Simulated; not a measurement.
# What HF and r²SCAN cost for C4H5Cl

C4H5Cl (SMILES C=C1CC1Cl) has 10 atoms, and is taken here as neutral and with spin multiplicity 1. A run at the r²SCAN-D4/def2-SVP level (99 basis functions) took 1.4 s, on 2 threads of an Intel Xeon at 2.7 GHz. Every run below took under ten seconds.

Neighbour distances: C–Cl 1.77 Å, C–C 1.31 to 1.51 Å, C–H 1.08 Å. Single points, run with an electronic-structure code. Hardware for each run: 2 threads of an Intel Xeon at 2.7 GHz.

| Method | Basis | Energy (hartree) | Wall time | Notes |
| --- | --- | --- | --- | --- |
| r²SCAN-D4 | def2-SVP (99 functions) | −615.17428 | 1.4 s | no search from other starts |
| HF | STO-3G (34 functions) | −607.01039 | 0.23 s |  |

No cost ratio is given, since the runs differ in settings.

The r²SCAN-D4/def2-SVP run was launched with `dft run input.yaml --threads 2 --pin off --max-ram 4350MiB --events-out events.jsonl --progress --plain --runs-dir runs`.

Each time is the wall time of a single run on a host shared with other jobs, which makes it rough. The program was a development build of December 2026, and later builds may differ in speed. Unless noted, its times include a search for a lower state from other starts. The results hold for the settings shown, and need not be converged.
